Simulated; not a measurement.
# C6H6F2 at 2 levels of theory: results, times and hardware

C6H6F2 (SMILES FC1C2C=CC1(F)C2) has 14 atoms, and is taken here as neutral and with spin multiplicity 1. A run at the r²SCAN-D4/def2-SVP level (142 basis functions) finished in 1.9 s, on 4 threads of an Arm Neoverse V1.

Neighbour distances: C–F 1.36 Å, C–C 1.33 to 1.55 Å, C–H 1.07 to 1.09 Å. Single points, computed with an electronic-structure code. Hardware for each run: 4 threads of an Arm Neoverse V1.
- r²SCAN-D4 (def2-SVP, 142 functions; no search from other starts): 1.9 s; energy −431.30176 hartree
- HF (STO-3G, 46 functions): 0.20 s; energy −423.92801 hartree

No cost ratio is given, since the runs differ in settings.

The r²SCAN-D4/def2-SVP run was launched with `dft run input.yaml --threads 4 --pin off --max-ram 7830MiB --events-out events.jsonl --progress --plain --runs-dir runs`.

Each time is the wall time of a single run on a host shared with other jobs, which makes it rough. The program was a development build of December 2026, and later builds may differ in speed. Unless noted, its times include a search for a lower state from other starts. The results hold for the settings shown, and need not be converged.
